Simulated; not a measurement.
# The cost of calculations on CHCuO

CHCuO (SMILES O=[CH][Cu]) has 4 atoms, and is taken here as neutral and with spin multiplicity 1. A run at the CCSD(T)/def2-TZVPP level (140 basis functions) took 2.0 min, on 1 thread of an Arm Neoverse N1.

Neighbour distances: Cu–C 1.96 Å, C–O 1.23 Å, C–H 1.13 Å. Single points, run with an electronic-structure code. Each run used 1 thread of an Arm Neoverse N1.
- r²SCAN-D4 (def2-SVP, 64 functions; no search from other starts): 3.0 s; energy −1754.00030 hartree
- HF (STO-3G, 29 functions): 2.2 s; energy −1732.06371 hartree

No ratio is drawn from the two times, since the runs differ in settings.

Another geometry was used too. Neighbour distances: Cu–C 1.93 Å, C–O 1.20 Å, C–H 1.13 Å. Single point, run with an electronic-structure code. Settings: def2-TZVPP (140 functions). CCSD(T) (7 frozen orbitals) took 2.0 min on 1 thread of an Arm Neoverse N1. Result: energy −1753.42386 hartree, correlation energy −1.18948 hartree.

The CCSD(T)/def2-TZVPP run was launched with `dft run input.yaml --threads 1 --pin off --max-ram 2610MiB --events-out events.jsonl --progress --plain --runs-dir runs`.

Times are wall-clock times, each measured once on a shared host, where other jobs can slow it. The times of the program are those of a development build of December 2026. Unless noted, its times include a search for a lower state from other starts. Results belong to these settings; their convergence is not shown here.
